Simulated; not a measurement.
# Timings for C3H10O3SSi: PBE, CCSD(T) and more

C3H10O3SSi has 18 atoms, and is taken here as neutral and with spin multiplicity 1. A run at the CCSD(T)/def2-TZVPP level finished in 14 s, on one NVIDIA H100 GPU and 4 threads of an AMD EPYC 7R13 (Zen 3). Every run below took under a minute.

Neighbour distances include: Si–S 2.13 Å, Si–O 1.64 to 1.65 Å, C–O 1.40 to 1.41 Å, S–H 1.35 Å. Single points, computed with an electronic-structure code. Settings: def2-TZVPP.

| Method | Energy (hartree) | Dipole (D) | Wall time | Hardware | Notes |
| --- | --- | --- | --- | --- | --- |
| LDA | −1028.74869 | 0.91 | 1.7 s | 8 threads, Intel Xeon Platinum 8488C (Sapphire Rapids) | also forces |
| PBE-D4 | −1033.29984 | 0.89 | 2.1 s | 8 threads, Intel Xeon Platinum 8488C (Sapphire Rapids) | also forces |
| B97M-V | −1033.77560 | 0.84 | 6.0 s | 8 threads, Intel Xeon Platinum 8488C (Sapphire Rapids) | also forces |
| r²SCAN-D4 | −1033.78493 | 0.94 | 3.2 s | 8 threads, Intel Xeon Platinum 8488C (Sapphire Rapids) | also forces |
| B3LYP-D4 | −1034.08796 | 0.90 | 4.7 s | 8 threads, Intel Xeon Platinum 8488C (Sapphire Rapids) | also forces |
| PBE0-D4 | −1033.37982 | 0.91 | 4.8 s | 8 threads, Intel Xeon Platinum 8488C (Sapphire Rapids) | also forces |
| ωB97M-V | −1033.84517 | 0.91 | 8.5 s | 8 threads, Intel Xeon Platinum 8488C (Sapphire Rapids) | also forces |
| B2PLYP | −1033.51370 | – | 5.7 s | 8 threads, Intel Xeon Platinum 8488C (Sapphire Rapids) |  |
| MP2 | −1032.33298 | – | 4.7 s | 8 threads, Intel Xeon Platinum 8488C (Sapphire Rapids) |  |
| CCSD(T) | −1032.45752 | – | 14 s | 1 × NVIDIA H100 + 4 threads, AMD EPYC 7R13 (Zen 3) |  |

On like hardware and at like settings, r²SCAN-D4 took about 1.5 times as long as PBE-D4, and ωB97M-V about 4.0 times. No ratio to PBE-D4 is drawn for B2PLYP, MP2 or CCSD(T), since the runs differ in hardware or settings.

The MP2 run was launched with `dft run input.yaml --threads 8 --pin off --max-ram 18432MiB --backend cpu --events-out ev --progress --plain --runs-dir out`.

Times are wall-clock times, each measured once on a shared host, where other jobs can slow it. Other jobs may have used the GPU too. The times of the program are those of a development build of December 2026. Unless noted, its times include a search for a lower state from other starts. The results hold for the settings shown, and need not be converged.
